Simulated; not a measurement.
# GdOBr at 2 levels of theory: results, times and hardware

The system is a crystal of composition GdOBr. A relaxation of cell and atoms at the r²SCAN level (6 atoms, 6×6×4 k mesh) finished in 6.1 min, on 1 thread of an Arm Neoverse V2.

Starting cell: 6 atoms, space group P4/nmm, edges of 3.892, 3.892 and 8.500 Å, angles of 90°, 21.46 Å³ per atom. Relaxations of cell and atoms, run with an electronic-structure code. Further output: populations. Settings: a 6×6×4 k mesh; spin-polarised.

| Method | Basis | Relaxed volume (Å³/atom) | Gap (eV) | Wall time | Hardware |
| --- | --- | --- | --- | --- | --- |
| PBE | PAW, 420 eV | 23.51 | 3.01 | 11 min | 1 thread, Arm Neoverse V1 |
| r²SCAN | PAW, 500 eV | 21.44 | 4.25 | 6.1 min | 1 thread, Arm Neoverse V2 |

No cost ratio is given, since the runs differ in hardware and settings.

The r²SCAN run was launched with `dft run input.yaml --threads 1 --pin off --max-ram 2560MiB --backend cpu --events-out ev --progress --plain --runs-dir out`.

Times are wall-clock times, each measured once on a host shared with other jobs, which makes it rough. The program was a development build of December 2026, and later builds may differ in speed. With spin, its times can include a search for a lower state. Gaps are read on the k mesh, which can miss the band edges. Some runs may not have reached the lowest state. The results hold for the settings shown, and need not be converged.
